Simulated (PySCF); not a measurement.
# How long does PBE0 take for C6H9NO?

C6H9NO (SMILES C=C(C)C(C#N)OC) has 17 atoms, and is taken here as neutral and with spin multiplicity 1. A TDDFT calculation at the PBE0/def2-SVPD level (235 basis functions) took 60 s in PySCF, on 1 thread of an Arm Neoverse V1. Every run below took under five minutes.

Neighbour distances: C–O 1.41 to 1.42 Å, C–N 1.14 Å, C–C 1.32 to 1.52 Å, C–H 1.08 to 1.11 Å. TDDFT calculations with polarisability, computed with PySCF 2.14.0 (with in-house routines). Settings: density fitting. Each one ran with 1 thread of an Arm Neoverse V1.
- B97-2 (pcSseg-1, 181 functions; 6 singlets; Tamm–Dancoff): 38 s; lowest singlet excitation 6.45 eV, HOMO–LUMO gap 7.14 eV
- PBE0 (def2-SVPD, 235 functions; 6 singlets and 2 triplets; also fields on a grid): 60 s; lowest singlet excitation 6.54 eV, HOMO–LUMO gap 7.39 eV

No ratio is drawn from the two times, since the runs differ in settings.

Each time is the wall time of a single run on a host shared with other jobs, which makes it rough. Results belong to these settings; their convergence is not shown here.
